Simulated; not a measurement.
# Timings for BH2BrClF: r²SCAN and PBE0

BH2BrClF has 6 atoms, and is taken here as neutral and with spin multiplicity 1. A geometry optimisation at the PBE0-D4/def2-SVP level (88 basis functions) took 57 s, on 2 threads of an Intel Xeon Platinum 8259CL (Cascade Lake).

Neighbour distances at the start: B–Cl 1.82 Å, B–F 1.30 Å, Br–H 1.50 Å, B–H 1.20 Å. No bond of normal length joins BHClF and HBr, which come within 2.57 Å. Geometry optimisation, computed with an electronic-structure code. Settings: def2-SVP (88 functions). PBE0-D4 took 57 s on 2 threads of an Intel Xeon Platinum 8259CL (Cascade Lake). Result: energy −3159.21201 hartree, dipole 0.79 D.

Neighbour distances at the start: B–Cl 1.75 Å, B–F 1.31 Å, Br–H 1.50 Å, B–H 1.20 Å. No bond of normal length joins BHClF and HBr, which come within 1.86 Å. Geometry optimisation, computed with an electronic-structure code. Settings: def2-SVP (88 functions). r²SCAN-D4 took 85 s on 2 threads of an Arm Neoverse V1. Result: energy −3159.69299 hartree, dipole 1.71 D.

The PBE0-D4 run was launched with `dft run input.yaml --threads 2 --pin off --max-ram 3072MiB --backend cpu --events-out ev --progress --plain --runs-dir out`.

Each time is the wall time of a single run on a shared host, where other jobs can slow it. The times of the program are those of a development build of December 2026. Unless noted, its times include a search for a lower state from other starts. Results belong to these settings; their convergence is not shown here.
